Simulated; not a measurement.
# The cost of calculations on Mo17GaS36

The system is a supercell of composition Mo17GaS36 with a charge of −1 per cell. A run at the HSE06 level (54 atoms, 1×1×1 shifted k mesh) took 16 s, on one NVIDIA H100 GPU and 2 threads of an AMD EPYC 7R13 (Zen 3), building on an earlier run. Every run below took under a minute.

Cell: 54 atoms, edges of 9.367, 9.367 and 12.083 Å, angles of 90°, 90° and 120°, 17.00 Å³ per atom. Single points with forces, run with an electronic-structure code. Settings: a 1×1×1 shifted k mesh; no spin polarisation. Hardware for each run: one NVIDIA H100 GPU and 2 threads of an AMD EPYC 7R13 (Zen 3).

| Method | Basis | Gap (eV) | Largest force (eV/Å) | Wall time | Notes |
| --- | --- | --- | --- | --- | --- |
| PBE | PAW (an earlier set), 550 eV | 0.23 | 0.008 | 9.2 s |  |
| r²SCAN | PAW (an earlier set), 500 eV | 0.29 | 0.259 | 5.0 s |  |
| HSE06 | PAW (an earlier set), 420 eV | – | 0.595 | 16 s | started from an earlier run; also populations and analysis of states |

No ratio to PBE is drawn for r²SCAN or HSE06, since the runs differ in settings. At one k point in this cell, the results of HSE06 may be off.

Times are wall-clock times, each measured once on a shared host, where other jobs can slow it. Other jobs may have used the GPU too. The program was a development build of December 2026, and later builds may differ in speed. Gaps lie between the cell's highest filled and lowest empty level on the k mesh. The 1×1×1 mesh is coarse, and a denser one would cost more. The results hold for the settings shown, and need not be converged.
